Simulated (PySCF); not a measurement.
How long does ωB97X take for LrNH3?

LrNH3 has 5 atoms, and is taken here with a charge of +3 and with spin multiplicity 1. A run at the ωB97X level (116 basis functions) needed 9.5 s in PySCF, on 2 threads of an Intel Xeon Platinum 8375C (Ice Lake), building on an earlier run. Every run below took under ten seconds.

Neighbour distances: Lr–N 2.27 Å, N–H 1.05 Å. Single points with forces, computed with PySCF 2.14.0. Settings: Lr Stuttgart RSC 1997 with ECP60, N def2-SVP, H def2-SVP (116 functions); density fitting; started from an earlier run. Each run used 2 threads of an Intel Xeon Platinum 8375C (Ice Lake).

Method  Energy (hartree)  HOMO–LUMO gap (eV)  Wall time
BP86    −1064.56890       5.16                9.6 s
ωB97X   −1063.93823       12.20               9.5 s

No ratio is drawn from the two times, because of a start from an earlier run.

The ωB97X run was launched with:
    OMP_NUM_THREADS=2 python run.py

Each time is the wall time of a single run on a shared host, where other jobs can slow it. The results hold for the settings shown, and need not be converged.
